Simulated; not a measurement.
# What PBEsol and HSE06 cost for Ca32HO31

The system is a supercell of composition Ca32HO31 with a charge of +1 per cell. A run at the HSE06 level (64 atoms, 1×1×1 shifted k mesh) needed 5.0 min, on 7 threads of an Arm Neoverse V2. Every run below took under ten minutes.

Cell: 64 atoms, edges of 9.535 Å, angles of 90°, 13.55 Å³ per atom. Single point with forces, populations and analysis of states, run with an electronic-structure code. Settings: plane waves to 420 eV with PAW; a 1×1×1 shifted k mesh; no spin polarisation; symmetry off. HSE06 took 5.0 min on 7 threads of an Arm Neoverse V2. Result: gap 5.99 eV, largest force 0.015 eV/Å.

Starting cell: 64 atoms, edges of 9.535 Å, angles of 90°, 13.55 Å³ per atom. Its atoms' positions may differ from those above. Relaxation of the atoms, run with an electronic-structure code. Further output: populations. Settings: plane waves to 420 eV with PAW; a 1×1×1 shifted k mesh; no spin polarisation; symmetry off. PBEsol took 4.7 s on one NVIDIA GB300 GPU and 8 threads of an Arm Neoverse V2. Result: gap 4.21 eV.

Times are wall-clock times, each measured once on a shared host, where other jobs can slow it. Other jobs may have used the GPU too. The times of the program are those of a development build of December 2026. Gaps lie between the cell's highest filled and lowest empty level on the k mesh. The results hold for the settings shown, and need not be converged.
